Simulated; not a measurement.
# C2H8BMgS: results and run times by method

C2H8BMgS has 13 atoms, and is taken here with a charge of +1 and with spin multiplicity 1. A run at the r²SCAN-D4/def2-SVP level (118 basis functions) needed 2.2 s, on 2 threads of an Arm Neoverse V2.

Neighbour distances include: Mg–S 2.50 Å, C–S 1.83 Å, B–S 1.77 Å, Mg–B 2.34 Å. Single points, computed with an electronic-structure code. Hardware for each run: 2 threads of an Arm Neoverse V2.

| Method | Basis | Energy (hartree) | Wall time | Notes |
| --- | --- | --- | --- | --- |
| r²SCAN-D4 | def2-SVP (118 functions) | −703.50575 | 2.2 s | no search from other starts |
| HF | STO-3G (41 functions) | −694.03754 | 0.16 s |  |

No ratio is drawn from the two times, since the runs differ in settings.

The r²SCAN-D4/def2-SVP run was launched with `dft run input.yaml --threads 2 --pin off --max-ram 4350MiB --events-out events.jsonl --progress --plain --runs-dir runs`.

Times are wall-clock times, each measured once on a host shared with other jobs, which makes it rough. The program was a development build of December 2026, and later builds may differ in speed. Unless noted, its times include a search for a lower state from other starts. Results belong to these settings; their convergence is not shown here.
